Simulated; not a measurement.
# Timings for InSiH7O3: revPBE and B3LYP

InSiH7O3 has 12 atoms, and is taken here as neutral and with spin multiplicity 1. A geometry optimisation at the B3LYP/def2-SVP level (121 basis functions) needed 75 s, on 4 threads of an Arm Neoverse N1. Every run below took under five minutes.

Neighbour distances at the start: In–O 2.00 to 2.05 Å, Si–H 1.45 to 1.49 Å, O–H 0.97 Å. No bond of normal length joins InH3O3 and SiH4, which come within 2.28 Å. Geometry optimisation, computed with an electronic-structure code. Settings: def2-SVP (121 functions); core potential. B3LYP took 75 s on 4 threads of an Arm Neoverse N1. Result: energy −709.33487 hartree, dipole 0.50 D.

Neighbour distances at the start: In–O 2.01 to 2.04 Å, Si–H 1.48 to 1.51 Å, O–H 0.98 Å. No bond of normal length joins InH3O3 and SiH4, which come within 2.22 Å. Geometry optimisation, computed with an electronic-structure code. Settings: def2-SVP (121 functions); core potential. revPBE-D4 took 41 s on 4 threads of an Arm Neoverse V1. Result: energy −709.17973 hartree, dipole 2.32 D.

The B3LYP run was launched with `dft run input.yaml --threads 4 --pin off --max-ram 5120MiB --backend cpu --events-out ev --progress --plain --runs-dir out`.

Times are wall-clock times, each measured once on a shared host, where other jobs can slow it. The program was a development build of December 2026, and later builds may differ in speed. Unless noted, its times include a search for a lower state from other starts. Results belong to these settings; their convergence is not shown here.
